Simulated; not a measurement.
How long does r²SCAN take for C2H3F3Ge?

C2H3F3Ge (SMILES C[C](F)=[Ge]([F])[F]) has 9 atoms, and is taken here as neutral and with spin multiplicity 1. A run at the r²SCAN-D4/def2-SVP level (117 basis functions) finished in 2.1 s, on 2 threads of an Intel Xeon Platinum 8259CL (Cascade Lake). Every run below took under ten seconds.

Neighbour distances include: Ge–F 1.80 to 1.82 Å, Ge–C 2.13 Å, C–F 1.32 Å, C–C 1.46 Å. Single points, computed with an electronic-structure code. Hardware for each run: 2 threads of an Intel Xeon Platinum 8259CL (Cascade Lake).

Method     Basis                     Energy (hartree)  HOMO–LUMO gap (eV)  Wall time  Notes
r²SCAN-D4  def2-SVP (117 functions)  −2453.80610       1.83                2.1 s      no search from other starts
HF         STO-3G (46 functions)     −2422.32148       –                   0.48 s

No cost ratio is given, since the runs differ in settings.

The r²SCAN-D4/def2-SVP run was launched with:
    dft run input.yaml --threads 2 --pin off --max-ram 5220MiB --events-out events.jsonl --progress --plain --runs-dir runs

Each time is the wall time of a single run on a host shared with other jobs, which makes it rough. The program was a development build of December 2026, and later builds may differ in speed. Unless noted, its times include a search for a lower state from other starts. The results hold for the settings shown, and need not be converged.
